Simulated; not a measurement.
# CAgClO: results and run times by method

CAgClO has 4 atoms, and is taken here with a charge of +1 and with spin multiplicity 2. A run at the CCSD(T)/def2-TZVPP level (160 basis functions) took 5.6 min, on 4 threads of an Arm Neoverse V1, building on an earlier run. Every run below took under ten minutes.

Neighbour distances: Ag–Cl 2.25 Å, Ag–C 1.96 Å, C–O 1.14 Å. Single points, computed with an electronic-structure code. Settings: unrestricted; no search from other starts; core potential; started from an earlier run. Hardware for each run: 4 threads of an Arm Neoverse V1.
- PBE-D4 (def2-TZVP, 139 functions): 7.5 s; energy −719.97785 hartree
- r²SCAN-D4 (def2-TZVP, 139 functions): 29 s; energy −720.23265 hartree
- PBE0-D4 (def2-TZVP, 139 functions): 12 s; energy −719.98462 hartree
- CCSD(T) (def2-TZVPP, 160 functions; 7 frozen orbitals): 5.6 min; energy −719.36960 hartree, correlation energy −1.23147 hartree

No ratio to PBE-D4/def2-TZVP is drawn for r²SCAN-D4/def2-TZVP, PBE0-D4/def2-TZVP or CCSD(T)/def2-TZVPP, because of different settings or a start from an earlier run.

The CCSD(T)/def2-TZVPP run was launched with `dft run in.yaml --threads 4 --pin off --events-out ev --progress --plain --max-ram 3916MiB`.

Times are wall-clock times, each measured once on a host shared with other jobs, which makes it rough. The times of the program are those of a development build of December 2026. Results belong to these settings; their convergence is not shown here.
